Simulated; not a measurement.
# What HF and r²SCAN cost for C4H6F8O3Ru

C4H6F8O3Ru has 22 atoms, and is taken here as neutral and with spin multiplicity 1. A run at the r²SCAN-D4/def2-SVP level (271 basis functions) needed 8.7 s, on 8 threads of an Arm Neoverse N1. Every run below took under ten seconds.

Neighbour distances include: Ru–F 1.97 Å, Ru–O 2.29 to 2.55 Å, Ru–C 2.03 to 2.44 Å, C–F 1.32 to 1.36 Å. No bond of normal length joins C4H4F8O2Ru and H2O, which come within 2.24 Å. Single points, run with an electronic-structure code. Hardware for each run: 8 threads of an Arm Neoverse N1.

| Method | Basis | Energy (hartree) | Wall time | Notes |
| --- | --- | --- | --- | --- |
| r²SCAN-D4 | def2-SVP (271 functions) | −1273.82075 | 8.7 s | no search from other starts; core potential |
| HF | STO-3G (108 functions) | −5556.36933 | 9.6 s |  |

No ratio is drawn from the two times, since the runs differ in settings.

The r²SCAN-D4/def2-SVP run was launched with `dft run input.yaml --threads 8 --pin off --max-ram 13920MiB --events-out events.jsonl --progress --plain --runs-dir runs`.

Each time is the wall time of a single run on a host shared with other jobs, which makes it rough. The times of the program are those of a development build of December 2026. Unless noted, its times include a search for a lower state from other starts. The results hold for the settings shown, and need not be converged.
